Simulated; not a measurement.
# C2H5NOSi at 2 levels of theory: results, times and hardware

C2H5NOSi has 10 atoms, and is taken here with a charge of −1 and with spin multiplicity 2. A run at the r²SCANh-D3(BJ)-ATM/aug-pcseg-2 level (349 basis functions) finished in 7.4 min, on 4 threads of an Arm Neoverse V2. Every run below took under ten minutes.

Neighbour distances include: Si–C 1.90 Å, C–O 1.17 Å, C–N 1.20 to 1.43 Å, Si–H 1.48 to 1.49 Å. Single point, computed with an electronic-structure code. Settings: def2-TZVP (191 functions); unrestricted. BHLYP took 81 s on 4 threads of an Arm Neoverse V2. Result: energy −498.58766 hartree.

Another geometry was used too. Neighbour distances include: Si–C 1.89 Å, C–O 1.15 Å, C–N 1.19 to 1.37 Å, Si–H 1.44 to 1.50 Å. The geometry need not be a minimum. Single point with forces, run with an electronic-structure code. Settings: aug-pcseg-2 (349 functions); restricted open-shell. r²SCANh-D3(BJ)-ATM took 7.4 min on 4 threads of an Arm Neoverse V2. Result: energy −498.60505 hartree.

The r²SCANh-D3(BJ)-ATM/aug-pcseg-2 run was launched with `dft run in.yaml --threads 4 --pin off --events-out ev --progress --plain --max-ram 10444MiB`.

Times are wall-clock times, each measured once on a host shared with other jobs, which makes it rough. The program was a development build of December 2026, and later builds may differ in speed. Unless noted, its times include a search for a lower state from other starts. The results hold for the settings shown, and need not be converged.
